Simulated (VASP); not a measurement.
# What PBE and r²SCAN cost for Y2Cu2O4

The system is a slab of composition Y2Cu2O4. A run at the r²SCAN level (8 atoms, 6×6×1 k mesh) took 34 min in VASP, with 1 MPI rank on an AMD EPYC (Zen 5).

Cell: 8 atoms, edges of 3.474, 3.439 and 23.087 Å, angles of 90°, 90° and 61.2°. Single point with forces, stress, populations and fields on a grid, run with VASP 6.6.1. Settings: plane waves to 520 eV with PAW (Cu, O, Y_sv); a 6×6×1 k mesh; spin-polarised. PBE+U (U = 3.96 eV on Cu) took 31 min with 1 MPI rank on an Intel Xeon. Result: no gap, largest force 5.552 eV/Å.

The forces show that the atoms are well away from equilibrium.

Another structure of this composition: 8 atoms, edges of 3.459, 3.532 and 26.591 Å, angles of 90°, 90° and 60.4°. Single point with forces and stress, computed with VASP 6.6.1. Settings: plane waves to 580 eV with PAW (Cu, O, Y_sv); a 6×6×1 k mesh; no spin polarisation. r²SCAN took 34 min with 1 MPI rank on an AMD EPYC (Zen 5). Result: no gap, largest force 5.039 eV/Å.

The forces show that the atoms are well away from equilibrium. The time of r²SCAN includes a first step with PBE, which took 15 min.

Each step of the r²SCAN run was launched with `mpirun -np 1 vasp_std > vasp.out`.

Each time is the wall time of a single run on a shared host, where other jobs can slow it. The results hold for the settings shown, and need not be converged.
